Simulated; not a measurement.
# Timings for C4H7BN2: HF and r²SCAN

C4H7BN2 (SMILES Bc1cnn(C)c1) has 14 atoms, and is taken here as neutral and with spin multiplicity 1. A run at the r²SCAN-D4/def2-SVP level (133 basis functions) needed 3.3 s, on 2 threads of an Arm Neoverse V2.

Neighbour distances include: N–N 1.34 Å, C–N 1.31 to 1.43 Å, C–C 1.40 to 1.42 Å, B–C 1.52 Å. Single points, run with an electronic-structure code. Each one ran with 2 threads of an Arm Neoverse V2.
- r²SCAN-D4 (def2-SVP, 133 functions; no search from other starts): 3.3 s; energy −290.57107 hartree, HOMO–LUMO gap 4.61 eV
- HF (STO-3G, 42 functions): 0.24 s; energy −285.51549 hartree

No ratio is drawn from the two times, since the runs differ in settings.

The r²SCAN-D4/def2-SVP run was launched with `dft run input.yaml --threads 2 --pin off --max-ram 5220MiB --events-out events.jsonl --progress --plain --runs-dir runs`.

Each time is the wall time of a single run on a shared host, where other jobs can slow it. The program was a development build of December 2026, and later builds may differ in speed. Unless noted, its times include a search for a lower state from other starts. Results belong to these settings; their convergence is not shown here.
